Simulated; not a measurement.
# How long does B2PLYP take for CoCl?

CoCl has 2 atoms, and is taken here with a charge of +1 and with spin multiplicity 6, which need not be its ground state. A run at the B2PLYP/def2-QZVPP level (170 basis functions) took 3.5 s, on one NVIDIA H100 GPU and 2 threads of an AMD EPYC 7R13 (Zen 3).

Neighbour distances: Co–Cl 2.17 Å. Single points, run with an electronic-structure code. Settings: unrestricted.

| Method | Basis | Energy (hartree) | Correlation energy (hartree) | Wall time | Hardware | Notes |
| --- | --- | --- | --- | --- | --- | --- |
| LDA | def2-SVP (49 functions) | −1838.16912 | – | 12 s | 1 thread, AMD EPYC |  |
| PBE | def2-SVP (49 functions) | −1841.81437 | – | 19 s | 1 thread, AMD EPYC |  |
| r²SCAN | def2-SVP (49 functions) | −1842.20209 | – | 47 s | 1 thread, AMD EPYC |  |
| HF | def2-SVP (49 functions) | −1840.26703 | – | 49 s | 1 thread, AMD EPYC |  |
| B3LYP | def2-SVP (49 functions) | −1842.28544 | – | 15 s | 1 thread, AMD EPYC |  |
| HSE06 | def2-SVP (49 functions) | −1841.84278 | – | 13 s | 1 thread, AMD EPYC |  |
| PBE0 | def2-SVP (49 functions) | −1841.85542 | – | 15 s | 1 thread, AMD EPYC |  |
| B2PLYP | def2-SVP (49 functions) | −1841.78024 | – | 43 s | 1 thread, AMD EPYC | 14 frozen orbitals |
| B2PLYP | def2-QZVPP (170 functions) | −1842.23008 | – | 3.5 s | 1 × NVIDIA H100 + 2 threads, AMD EPYC 7R13 (Zen 3) | 14 frozen orbitals |
| RPA@PBE | def2-SVP (49 functions) | −1840.67942 | −0.58983 | 30 s | 1 thread, AMD EPYC | 14 frozen orbitals |

No ratio to PBE/def2-SVP is drawn for the higher levels, because of different hardware or settings or searches for a lower state. A busy host probably lengthened the run of HF/def2-SVP.

The B2PLYP/def2-QZVPP run was launched with `dft run in.yaml --threads 2 --pin off --events-out ev --progress --plain --max-ram 15360MiB --backend cuda --devices 0, --max-vram 18GiB`.

Each time is the wall time of a single run on a shared host, where other jobs can slow it. Other jobs may have used the GPU too. The times of the program are those of a development build of December 2026. Unless noted, its times include a search for a lower state from other starts. The results hold for the settings shown, and need not be converged.
